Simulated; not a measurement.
Si2H5O4F at 8 levels of theory: results, times and hardware

Si2H5O4F (SMILES O[SiH](O)O[SiH](O)F) has 12 atoms, and is taken here as neutral and with spin multiplicity 1. A run at the CCSD(T)/def2-TZVPP level (309 basis functions) needed 13 s, on one NVIDIA H100 GPU and 2 threads of an AMD EPYC 7R13 (Zen 3). Every run below took under a minute.

Neighbour distances: Si–F 1.60 Å, Si–O 1.62 to 1.64 Å, Si–H 1.47 Å, O–H 0.96 Å. Single points, computed with an electronic-structure code. Hardware for each run: one NVIDIA H100 GPU and 2 threads of an AMD EPYC 7R13 (Zen 3).

Method     Basis                       Energy (hartree)  Correlation energy (hartree)  HOMO–LUMO gap (eV)  Dipole (D)  Wall time  Notes
PBE-D4     def2-TZVPP (309 functions)  −982.56925        –                             7.41                0.64        9.5 s      also forces
r²SCAN-D4  def2-TZVPP (309 functions)  −983.05262        –                             8.47                0.66        9.1 s      also forces
B3LYP-D4   def2-TZVPP (309 functions)  −983.34193        –                             9.32                0.68        13 s       also forces
PBE0-D4    def2-TZVPP (309 functions)  −982.62815        –                             9.93                –           14 s
ωB97X-V    def2-TZVPP (309 functions)  −983.05520        –                             14.36               –           14 s
B2PLYP     def2-TZVPP (309 functions)  −982.81125        –                             –                   –           10 s       15 frozen orbitals
MP2        def2-QZVPP (575 functions)  −981.83838        −1.55401                      –                   –           11 s       15 frozen orbitals
CCSD(T)    def2-TZVPP (309 functions)  −981.74645        −1.50170                      –                   –           13 s       15 frozen orbitals

No ratio to PBE-D4/def2-TZVPP is drawn for the higher levels, because of different settings or a GPU on a shared host. A busy host probably lengthened several of these runs.

The CCSD(T)/def2-TZVPP run was launched with:
    dft run in.yaml --threads 2 --pin off --events-out ev --progress --plain --max-ram 32768MiB --backend cuda --devices 0, --max-vram 18GiB

Each time is the wall time of a single run on a host shared with other jobs, which makes it rough. Other jobs may have used the GPU too. The times of the program are those of a development build of December 2026. Unless noted, its times include a search for a lower state from other starts. The results hold for the settings shown, and need not be converged.
